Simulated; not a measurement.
# MgZn5: results and run times by method

The system is a crystal of composition MgZn5. A relaxation of cell and atoms at the r²SCAN level (6 atoms, 12×12×12 k mesh) took 22 min, on 1 thread of an Arm Neoverse V2.

Starting cell: 6 atoms, space group R32, edges of 5.390 Å, angles of 52.4°, 15.17 Å³ per atom. Relaxations of cell and atoms, run with an electronic-structure code. Settings: a 12×12×12 k mesh; no spin polarisation.

| Method | Basis | Relaxed volume (Å³/atom) | Gap (eV) | Wall time | Hardware |
| --- | --- | --- | --- | --- | --- |
| PBE | PAW, 420 eV | 15.98 | none | 6.7 min | 1 thread, Intel Xeon 6975P-C (Granite Rapids) |
| r²SCAN | PAW, 500 eV | 15.16 | none | 22 min | 1 thread, Arm Neoverse V2 |

No ratio is drawn from the two times, since the runs differ in hardware and settings.

The r²SCAN run was launched with `dft run input.yaml --threads 1 --pin off --max-ram 3072MiB --backend cpu --events-out ev --progress --plain --runs-dir out`.

Each time is the wall time of a single run on a host shared with other jobs, which makes it rough. The times of the program are those of a development build of December 2026. The results hold for the settings shown, and need not be converged.
